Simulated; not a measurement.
Zn2Se2: results and run times by method

Zn2Se2 has 4 atoms, and is taken here with a charge of +1 and with spin multiplicity 2. A run at the CCSD(T)/def2-SVP level (126 basis functions) finished in 70 s, on 4 threads of an Arm Neoverse V1, building on an earlier run.

Neighbour distances: Zn–Se 2.35 Å, Zn–Zn 2.42 Å. Single points, computed with an electronic-structure code. Settings: unrestricted; no search from other starts; started from an earlier run. Each run used 4 threads of an Arm Neoverse V1.

Method     Basis                      Energy (hartree)  Correlation energy (hartree)  Wall time  Notes
PBE-D4     def2-TZVP (192 functions)  −8360.46804       –                             7.0 s
r²SCAN-D4  def2-TZVP (192 functions)  −8361.66245       –                             15 s
PBE0-D4    def2-TZVP (192 functions)  −8360.64928       –                             13 s
CCSD(T)    def2-SVP (126 functions)   −8355.07149       −1.02250                      70 s       36 frozen orbitals

No ratio to PBE-D4/def2-TZVP is drawn for r²SCAN-D4/def2-TZVP, PBE0-D4/def2-TZVP or CCSD(T)/def2-SVP, because of different settings or a start from an earlier run.

The CCSD(T)/def2-SVP run was launched with:
    dft run in.yaml --threads 4 --pin off --events-out ev --progress --plain --max-ram 3916MiB

Each time is the wall time of a single run on a shared host, where other jobs can slow it. The times of the program are those of a development build of December 2026. Results belong to these settings; their convergence is not shown here.
